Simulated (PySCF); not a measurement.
# CH2NO at 8 levels of theory: results, times and hardware

CH2NO (SMILES [NH2+]=C=O) has 5 atoms, and is taken here with a charge of +1 and with spin multiplicity 1. A run at the CCSD(T)/ma-def2-TZVP level (117 basis functions) finished in 50 s in PySCF, on 1 thread of an Arm Neoverse V1.

Neighbour distances: C–O 1.13 Å, C–N 1.27 Å, N–H 1.03 Å. Single points, run with PySCF 2.14.0 (with in-house routines).

| Method | Basis | Energy (hartree) | Correlation energy (hartree) | HOMO–LUMO gap (eV) | Wall time | Hardware | Notes |
| --- | --- | --- | --- | --- | --- | --- | --- |
| PBE-D3(BJ) | def2-TZVP (105 functions) | −168.86062 | – | 5.92 | 1.8 s | 1 thread, Intel Xeon 6985P-C | density fitting |
| M06-L | def2-TZVP (105 functions) | −169.02710 | – | 6.59 | 2.9 s | 1 thread, Intel Xeon 6985P-C | density fitting |
| HF | def2-TZVP (105 functions) | −168.12943 | – | 17.07 | 0.28 s | 1 thread, Intel Xeon 6985P-C | density fitting |
| B3LYP-D3(BJ) | def2-TZVP (105 functions) | −169.04579 | – | 8.10 | 0.91 s | 1 thread, Intel Xeon 6985P-C | density fitting |
| B97-2 | def2-TZVP (105 functions) | −168.98483 | – | 8.30 | 0.89 s | 1 thread, Intel Xeon 6985P-C | density fitting |
| LC-ωPBE | def2-TZVP (105 functions) | −168.93002 | – | 14.07 | 1.9 s | 1 thread, Intel Xeon 6985P-C | density fitting |
| MP2 | ma-def2-TZVP (117 functions) | −168.69234 | −0.56277 | – | 2.5 s | 1 thread, Arm Neoverse V1 | 3 frozen orbitals |
| CCSD(T) | ma-def2-TZVP (117 functions) | −168.72186 | −0.59229 | – | 50 s | 1 thread, Arm Neoverse V1 | 3 frozen orbitals |

No ratio to PBE-D3(BJ)/def2-TZVP is drawn for the higher levels, because of different hardware or settings or a very short run. MP2/ma-def2-TZVP gives 95 % of the correlation energy of CCSD(T)/ma-def2-TZVP.

Each time is the wall time of a single run on a host shared with other jobs, which makes it rough. Results belong to these settings; their convergence is not shown here.
